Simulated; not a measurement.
# How long does revPBE0 take for CH7AlBN?

CH7AlBN (SMILES [BH2][Al]([CH3])[NH2]) has 11 atoms, and is taken here as neutral and with spin multiplicity 3, which need not be its ground state. A run at the revPBE0/def2-SVP level (95 basis functions) needed 3.1 s, on 2 threads of an Intel Xeon Platinum 8375C (Ice Lake).

Neighbour distances include: Al–N 1.78 Å, Al–C 1.96 Å, Al–B 2.13 Å, N–H 1.01 Å. Single points, computed with an electronic-structure code. Settings: def2-SVP (95 functions); restricted open-shell. Each one ran with 2 threads of an Intel Xeon Platinum 8375C (Ice Lake).
- SVWN5 (also forces): 2.5 s; energy −361.87480 hartree, dipole 3.51 D
- revPBE0: 3.1 s; energy −363.98373 hartree

No cost ratio is given, since the runs differ in settings.

The revPBE0 run was launched with `dft run in.yaml --threads 2 --pin off --events-out ev --progress --plain --max-ram 4352MiB`.

Each time is the wall time of a single run on a shared host, where other jobs can slow it. The program was a development build of December 2026, and later builds may differ in speed. Unless noted, its times include a search for a lower state from other starts. The results hold for the settings shown, and need not be converged.
